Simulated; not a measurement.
# C3H7BZn at 2 levels of theory: results, times and hardware

C3H7BZn has 12 atoms, and is taken here as neutral and with spin multiplicity 1. A run at the r²SCAN-D4/def2-SVP level (122 basis functions) finished in 2.9 s, on 2 threads of an Arm Neoverse V2. Every run below took under ten seconds.

Neighbour distances include: Zn–B 2.12 Å, C–C 1.49 to 1.51 Å, B–C 1.58 Å, C–H 1.08 to 1.09 Å. Single points, run with an electronic-structure code. Each run used 2 threads of an Arm Neoverse V2.

| Method | Basis | Energy (hartree) | Wall time | Notes |
| --- | --- | --- | --- | --- |
| r²SCAN-D4 | def2-SVP (122 functions) | −1922.24491 | 2.9 s | no search from other starts |
| HF | STO-3G (45 functions) | −1897.86217 | 0.94 s |  |

No ratio is drawn from the two times, since the runs differ in settings.

The r²SCAN-D4/def2-SVP run was launched with `dft run input.yaml --threads 2 --pin off --max-ram 4350MiB --events-out events.jsonl --progress --plain --runs-dir runs`.

Each time is the wall time of a single run on a shared host, where other jobs can slow it. The times of the program are those of a development build of December 2026. Unless noted, its times include a search for a lower state from other starts. The results hold for the settings shown, and need not be converged.
